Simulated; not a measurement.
# Timings for C5H7FO2: HF and r²SCAN

C5H7FO2 (SMILES CC1=C(F)OCOC1) has 15 atoms, and is taken here as neutral and with spin multiplicity 1. A run at the r²SCAN-D4/def2-SVP level (147 basis functions) needed 1.8 s, on 4 threads of an Arm Neoverse V2. Every run below took under ten seconds.

Neighbour distances: C–F 1.34 Å, C–O 1.36 to 1.42 Å, C–C 1.33 to 1.51 Å, C–H 1.09 to 1.11 Å. Single points, run with an electronic-structure code. Each run used 4 threads of an Arm Neoverse V2.
- r²SCAN-D4 (def2-SVP, 147 functions; no search from other starts): 1.8 s; energy −444.43625 hartree
- HF (STO-3G, 47 functions): 0.16 s; energy −436.82305 hartree

No cost ratio is given, since the runs differ in settings.

The r²SCAN-D4/def2-SVP run was launched with `dft run input.yaml --threads 4 --pin off --max-ram 7830MiB --events-out events.jsonl --progress --plain --runs-dir runs`.

Each time is the wall time of a single run on a shared host, where other jobs can slow it. The program was a development build of December 2026, and later builds may differ in speed. Unless noted, its times include a search for a lower state from other starts. The results hold for the settings shown, and need not be converged.
